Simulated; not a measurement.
# The cost of calculations on C5H5FS

C5H5FS (SMILES Cc1ccsc1F) has 12 atoms, and is taken here as neutral and with spin multiplicity 1. A run at the CCSD(T)/def2-SVP level (127 basis functions) finished in 25 s, on 2 threads of an Arm Neoverse V2. Every run below took under a minute.

Neighbour distances: C–S 1.74 Å, C–F 1.34 Å, C–C 1.38 to 1.50 Å, C–H 1.10 to 1.11 Å. Single points, computed with an electronic-structure code. Each one ran with 2 threads of an Arm Neoverse V2.
- MP2 (def2-TZVPP, 298 functions; 11 frozen orbitals): 11 s; energy −690.53781 hartree, correlation energy −1.22798 hartree
- CCSD(T) (def2-SVP, 127 functions; 11 frozen orbitals): 25 s; energy −689.89645 hartree, correlation energy −1.06425 hartree

No cost ratio is given, since the runs differ in settings.

Another geometry was used too. Neighbour distances: C–S 1.72 to 1.73 Å, C–F 1.34 Å, C–C 1.35 to 1.49 Å, C–H 1.07 to 1.09 Å. Single point, run with an electronic-structure code. Settings: def2-SVP (127 functions); no search from other starts. r²SCAN-D4 took 2.5 s on 2 threads of an Arm Neoverse V2. Result: energy −691.02800 hartree.

The CCSD(T)/def2-SVP run was launched with `dft run input.yaml --threads 2 --pin off --max-ram 4350MiB --events-out events.jsonl --progress --plain --runs-dir runs`.

Times are wall-clock times, each measured once on a host shared with other jobs, which makes it rough. The program was a development build of December 2026, and later builds may differ in speed. Unless noted, its times include a search for a lower state from other starts. The results hold for the settings shown, and need not be converged.
